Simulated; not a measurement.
# Zr31TaO64 at 2 levels of theory: results, times and hardware

The system is a supercell of composition Zr31TaO64. A run at the r²SCAN level (96 atoms, 1×1×1 k mesh) needed 26 s, on 8 threads of an Intel Xeon 6975P-C (Granite Rapids). Every run below took under five minutes.

Cell: 96 atoms, edges of 10.379, 10.483 and 10.758 Å, angles of 90°, 99.7° and 90°, 12.02 Å³ per atom. Single points with forces, computed with an electronic-structure code. Settings: spin-polarised; total moment held. Each one ran with 8 threads of an Intel Xeon 6975P-C (Granite Rapids).

| Method | Basis | k mesh | Gap (eV) | Largest force (eV/Å) | Net moment (μB) | Wall time | Notes |
| --- | --- | --- | --- | --- | --- | --- | --- |
| PBE | PAW (an earlier set), 420 eV | 2×2×2 shifted | 0.16 | 0.153 | 1.00 | 97 s | started from an earlier run; also populations, field gradients and analysis of states |
| r²SCAN | PAW (an earlier set), 500 eV | 1×1×1 | 0.29 | 0.257 | 1.00 | 26 s |  |

No cost ratio is given, since the runs differ in settings.

The r²SCAN run was launched with `dft run input.yaml --threads 8 --pin off --max-ram 19783MiB --backend cpu --events-out ev --progress --plain --runs-dir out`.

Times are wall-clock times, each measured once on a shared host, where other jobs can slow it. The times of the program are those of a development build of December 2026. With spin, its times can include a search for a lower state. Gaps lie between the cell's highest filled and lowest empty level on the k mesh. Results belong to these settings; their convergence is not shown here.
